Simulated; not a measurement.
# Mn2C at 2 levels of theory: results, times and hardware

The system is a crystal of composition Mn2C. A run at the r²SCAN level (12 atoms, 8×8×8 k mesh) finished in 39 s, on 1 thread of an Arm Neoverse V2. Every run below took under a minute.

Cell: 12 atoms, space group Fd-3m, edges of 5.353 Å, angles of 60°, 9.04 Å³ per atom. Single points with forces and stress, computed with an electronic-structure code. Settings: no spin polarisation. Hardware for each run: 1 thread of an Arm Neoverse V2.

| Method | Basis | k mesh | Gap (eV) | Pressure (GPa) | Largest force (eV/Å) | Wall time |
| --- | --- | --- | --- | --- | --- | --- |
| PBE | PAW, 420 eV | 6×6×6 | none | 0.2 | 0.006 | 9.8 s |
| r²SCAN | PAW, 500 eV | 8×8×8 | none | −6.3 | 0.104 | 39 s |

No cost ratio is given, since the runs differ in settings.

The r²SCAN run was launched with `dft run input.yaml --threads 1 --pin off --max-ram 2560MiB --backend cpu --events-out ev --progress --plain --runs-dir out`.

Each time is the wall time of a single run on a shared host, where other jobs can slow it. The times of the program are those of a development build of December 2026. Results belong to these settings; their convergence is not shown here.
